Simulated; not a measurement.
# What r²SCAN and PBE0 cost for CH3BSi

CH3BSi (SMILES BC=[Si]) has 6 atoms, and is taken here as neutral and with spin multiplicity 1. A run at the PBE0/def2-TZVPD level (144 basis functions) needed 2.5 s, on 2 threads of an AMD EPYC 7R43 (Zen 3).

Neighbour distances: Si–C 1.78 Å, B–C 1.50 Å, C–H 1.09 Å, B–H 1.18 Å. Single points, computed with an electronic-structure code. Hardware for each run: 2 threads of an Intel Xeon at 2.5 GHz (Skylake/Cascade Lake).

| Method | Basis | Energy (hartree) | Wall time | Notes |
| --- | --- | --- | --- | --- |
| r²SCAN-D4 | def2-SVP (61 functions) | −353.94143 | 2.3 s | no search from other starts |
| HF | STO-3G (22 functions) | −349.00955 | 0.45 s |  |

No cost ratio is given, since the runs differ in settings.

Another geometry was used too. Neighbour distances: Si–C 1.80 Å, B–C 1.50 Å, C–H 1.11 Å, B–H 1.22 to 1.23 Å. Single point, computed with an electronic-structure code. Settings: def2-TZVPD (144 functions). PBE0 took 2.5 s on 2 threads of an AMD EPYC 7R43 (Zen 3). Result: energy −353.97331 hartree.

The PBE0/def2-TZVPD run was launched with `dft run input.yaml --threads 2 --pin off --max-ram 4350MiB --events-out events.jsonl --progress --plain --runs-dir runs`.

Times are wall-clock times, each measured once on a host shared with other jobs, which makes it rough. The times of the program are those of a development build of December 2026. Unless noted, its times include a search for a lower state from other starts. Results belong to these settings; their convergence is not shown here.
